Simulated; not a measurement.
# How long does r²SCAN take for C2H6BeFSi?

C2H6BeFSi has 11 atoms, and is taken here with a charge of +1 and with spin multiplicity 1. A run at the r²SCAN-D4/def2-SVP level (99 basis functions) took 0.82 s, on 2 threads of an Intel Xeon 6975P-C (Granite Rapids).

Neighbour distances include: Si–C 1.86 Å, Be–F 1.41 Å, C–C 1.33 Å, Si–H 1.45 Å. No bond of normal length joins C2H5Si and BeHF, which come within 2.16 Å. Single points, run with an electronic-structure code. Each run used 2 threads of an Intel Xeon 6975P-C (Granite Rapids).

| Method | Basis | Energy (hartree) | Wall time | Notes |
| --- | --- | --- | --- | --- |
| r²SCAN-D4 | def2-SVP (99 functions) | −483.27651 | 0.82 s | no search from other starts |
| HF | STO-3G (35 functions) | −476.23009 | 0.16 s |  |

No cost ratio is given, since the runs differ in settings.

The r²SCAN-D4/def2-SVP run was launched with `dft run input.yaml --threads 2 --pin off --max-ram 4350MiB --events-out events.jsonl --progress --plain --runs-dir runs`.

Each time is the wall time of a single run on a shared host, where other jobs can slow it. The program was a development build of December 2026, and later builds may differ in speed. Unless noted, its times include a search for a lower state from other starts. Results belong to these settings; their convergence is not shown here.
